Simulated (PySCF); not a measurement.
# C5H6: results and run times by method

C5H6 (SMILES C=CC1C=C1) has 11 atoms, and is taken here as neutral and with spin multiplicity 1. An NMR calculation at the PBE0/pcSseg-1 level (115 basis functions) finished in 4.9 s in PySCF, on 1 thread of an Arm Neoverse V2. Every run below took under a minute.

Neighbour distances: C–C 1.30 to 1.51 Å, C–H 1.06 to 1.09 Å. NMR calculations, computed with PySCF 2.14.0 (with in-house routines). Settings: density fitting. Each run used 1 thread of an Arm Neoverse V2.

| Method | Basis | Mean C shielding (ppm) | Mean H shielding (ppm) | HOMO–LUMO gap (eV) | Wall time |
| --- | --- | --- | --- | --- | --- |
| HCTH407 | IGLO-III (235 functions) | 74.8 | 26.26 | 4.37 | 22 s |
| PBE0 | pcSseg-1 (115 functions) | 77.1 | 26.15 | 6.57 | 4.9 s |

No cost ratio is given, since the runs differ in settings.

Times are wall-clock times, each measured once on a host shared with other jobs, which makes it rough. Results belong to these settings; their convergence is not shown here.
